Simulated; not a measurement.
# What PBEsol and HSE06 cost for C215O

The system is a supercell of composition C215O with a charge of +2 per cell. A run at the HSE06 level (216 atoms, 1×1×1 shifted k mesh) needed 83 s, on one NVIDIA GB300 GPU and 8 threads of an Arm Neoverse V2.

Cell: 216 atoms, edges of 10.661 Å, angles of 90°, 5.61 Å³ per atom. Single point with forces, populations and analysis of states, run with an electronic-structure code. Settings: plane waves to 420 eV with PAW; a 1×1×1 shifted k mesh; no spin polarisation; symmetry off. HSE06 took 83 s on one NVIDIA GB300 GPU and 8 threads of an Arm Neoverse V2. Result: gap 2.61 eV, largest force 0.204 eV/Å.

Starting cell: 216 atoms, edges of 10.661 Å, angles of 90°, 5.61 Å³ per atom. Its atoms' positions may differ from those above. Relaxation of the atoms, run with an electronic-structure code. Further output: populations. Settings: plane waves to 420 eV with PAW; a 1×1×1 shifted k mesh; no spin polarisation; symmetry off. PBEsol took 13 s on one NVIDIA GB300 GPU and 8 threads of an Arm Neoverse V2. Result: gap 1.31 eV.

The HSE06 run was launched with `dft run in.yaml --threads 8 --pin off --max-ram 118750MiB --runs-dir r --events-out ev --progress --plain --backend cuda --devices 0,`.

Times are wall-clock times, each measured once on a shared host, where other jobs can slow it. Other jobs may have used the GPU too. The times of the program are those of a development build of December 2026. Gaps lie between the cell's highest filled and lowest empty level on the k mesh. The results hold for the settings shown, and need not be converged.
